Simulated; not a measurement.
# How long does CCSD(T) take for C7H4N2O?

C7H4N2O (SMILES N#Cc1cncc(C=O)c1) has 14 atoms, and is taken here as neutral and with spin multiplicity 1. A run at the CCSD(T)/def2-SVP level (160 basis functions) finished in 2.5 min, on 2 threads of an Arm Neoverse V1. Every run below took under five minutes.

Neighbour distances: C–O 1.21 Å, C–N 1.16 to 1.33 Å, C–C 1.40 to 1.49 Å, C–H 1.09 to 1.12 Å. Single points, run with an electronic-structure code. Each one ran with 2 threads of an Arm Neoverse V1.
- MP2 (def2-TZVPP, 366 functions; 10 frozen orbitals): 31 s; energy −452.98937 hartree, correlation energy −1.67534 hartree
- CCSD(T) (def2-SVP, 160 functions; 10 frozen orbitals): 2.5 min; energy −452.27318 hartree, correlation energy −1.47144 hartree

No ratio is drawn from the two times, since the runs differ in settings.

Another geometry was used too. Neighbour distances: C–O 1.20 Å, C–N 1.15 to 1.32 Å, C–C 1.39 to 1.47 Å, C–H 1.08 to 1.11 Å. Single point, run with an electronic-structure code. Settings: def2-SVP (160 functions); no search from other starts. r²SCAN-D4 took 4.8 s on 2 threads of an Arm Neoverse V1. Result: energy −453.25700 hartree, HOMO–LUMO gap 3.18 eV.

The CCSD(T)/def2-SVP run was launched with `dft run input.yaml --threads 2 --pin off --max-ram 5220MiB --events-out events.jsonl --progress --plain --runs-dir runs`.

Each time is the wall time of a single run on a host shared with other jobs, which makes it rough. The times of the program are those of a development build of December 2026. Unless noted, its times include a search for a lower state from other starts. Results belong to these settings; their convergence is not shown here.
